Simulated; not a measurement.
# How long does PBE0 take for CH3F3OSW?

CH3F3OSW has 10 atoms, and is taken here with a charge of −1 and with spin multiplicity 2. A run at the PBE0/def2-SVPD level (198 basis functions) needed 17 s, on 2 threads of an Arm Neoverse V1. Every run below took under five minutes.

Neighbour distances include: W–S 2.11 Å, W–F 1.86 to 1.88 Å, W–O 1.84 Å, C–O 1.39 Å. Single point, run with an electronic-structure code. Settings: def2-SVPD (198 functions); unrestricted; no search from other starts; core potential. PBE0 took 17 s on 2 threads of an Arm Neoverse V1. Result: energy −879.25650 hartree.

Another geometry was used too. Neighbour distances include: W–S 2.11 Å, W–F 1.86 to 1.87 Å, W–O 1.84 Å, C–O 1.40 Å. Single point with forces, computed with an electronic-structure code. Settings: ANO-RCC-VTZP (330 functions); unrestricted. PBE-D3(BJ) took 75 s on 4 threads of an Arm Neoverse V1. Result: energy −16959.74388 hartree.

The PBE0/def2-SVPD run was launched with `dft run input.yaml --threads 2 --pin off --max-ram 6090MiB --events-out events.jsonl --progress --plain --runs-dir runs`.

Times are wall-clock times, each measured once on a shared host, where other jobs can slow it. The program was a development build of December 2026, and later builds may differ in speed. Unless noted, its times include a search for a lower state from other starts. Results belong to these settings; their convergence is not shown here.
